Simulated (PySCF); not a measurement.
# How long does CCSD(T) take for Al2H6O3?

Al2H6O3 has 11 atoms, and is taken here as neutral and with spin multiplicity 1. A run at the CCSD(T)/def2-TZVP level (203 basis functions) needed 6.0 min in PySCF, on 2 threads of an Intel Xeon 6975P-C (Granite Rapids). Every run below took under ten minutes.

Neighbour distances: Al–Al 2.68 Å, Al–O 1.69 to 1.86 Å, Al–H 1.58 to 1.75 Å, O–H 0.95 to 0.96 Å. Single points, run with PySCF 2.14.0. Settings: density fitting. Each run used 2 threads of an Intel Xeon 6975P-C (Granite Rapids).

| Method | Basis | Energy (hartree) | Correlation energy (hartree) | HOMO–LUMO gap (eV) | Dipole (D) | Wall time | Notes |
| --- | --- | --- | --- | --- | --- | --- | --- |
| PBE-D4 | def2-TZVPP (261 functions) | −713.94673 | – | 5.45 | 2.50 | 15 s |  |
| SVWN5 | def2-TZVPP (261 functions) | −710.72723 | – | 5.26 | 2.53 | 11 s |  |
| r²SCAN-D4 | def2-TZVPP (261 functions) | −714.30974 | – | 6.25 | 2.58 | 27 s |  |
| B3LYP-D4 | def2-TZVPP (261 functions) | −714.53526 | – | 7.15 | 2.52 | 12 s |  |
| PBE0-D4 | def2-TZVPP (261 functions) | −713.99781 | – | 7.58 | 2.52 | 12 s |  |
| ωB97M-V | def2-TZVPP (261 functions) | −714.36283 | – | 11.36 | 2.57 | 66 s |  |
| PBE-QIDH | def2-TZVPP (261 functions) | −713.79596 | – | – | – | 13 s | 13 frozen orbitals |
| MP2 | def2-TZVPP (261 functions) | −713.16190 | −0.90521 | – | – | 2.8 s | 13 frozen orbitals |
| CCSD(T) | def2-TZVP (203 functions) | −713.19743 | −0.94640 | – | – | 6.0 min | 13 frozen orbitals |

With matching settings and hardware, r²SCAN-D4/def2-TZVPP took about 1.8 times as long as PBE-D4/def2-TZVPP, ωB97M-V/def2-TZVPP about 4.3 times and PBE-QIDH/def2-TZVPP about 0.84 times. A ratio under one can come from fewer iterations or a quieter host. No ratio to PBE-D4/def2-TZVPP is drawn for MP2/def2-TZVPP or CCSD(T)/def2-TZVP, because of different settings or a very short run.

The CCSD(T)/def2-TZVP run was launched with `python input.py`.

Times are wall-clock times, each measured once on a host shared with other jobs, which makes it rough. The results hold for the settings shown, and need not be converged.
